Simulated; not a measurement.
How long does r²SCAN take for Ti2SiN4?

The system is a crystal of composition Ti2SiN4. A relaxation of cell and atoms at the r²SCAN+rVV10 level (7 atoms, 8×8×8 k mesh) needed 1.9 min, on 4 threads of an AMD EPYC (Zen 3). Every run below took under five minutes.

Starting cell: 7 atoms, space group I-4, edges of 5.457 Å, angles of 132.6°, 132.6° and 69.4°, 12.36 Å³ per atom. Relaxation of cell and atoms, run with an electronic-structure code. Settings: plane waves to 500 eV with PAW; an 8×8×8 k mesh; no spin polarisation. r²SCAN+rVV10 took 1.9 min on 4 threads of an AMD EPYC (Zen 3). Result: relaxed volume 12.35 Å³/atom, gap 1.81 eV.

Starting cell: 7 atoms, space group P1, edges of 5.392, 5.433 and 5.434 Å, angles of 133.1°, 132.3° and 70.1°, 11.96 Å³ per atom. Relaxation of cell and atoms, run with an electronic-structure code. Settings: plane waves to 420 eV with PAW; a 6×6×6 k mesh; no spin polarisation. PBEsol took 3.5 min on 4 threads of an AMD EPYC (Zen 3). Result: relaxed volume 12.36 Å³/atom, gap 1.51 eV.

The r²SCAN+rVV10 run was launched with:
    dft run input.yaml --threads 4 --pin off --max-ram 4608MiB --backend cpu --events-out ev --progress --plain --runs-dir out

Each time is the wall time of a single run on a host shared with other jobs, which makes it rough. The program was a development build of December 2026, and later builds may differ in speed. Gaps are read on the k mesh, which can miss the band edges. The results hold for the settings shown, and need not be converged.
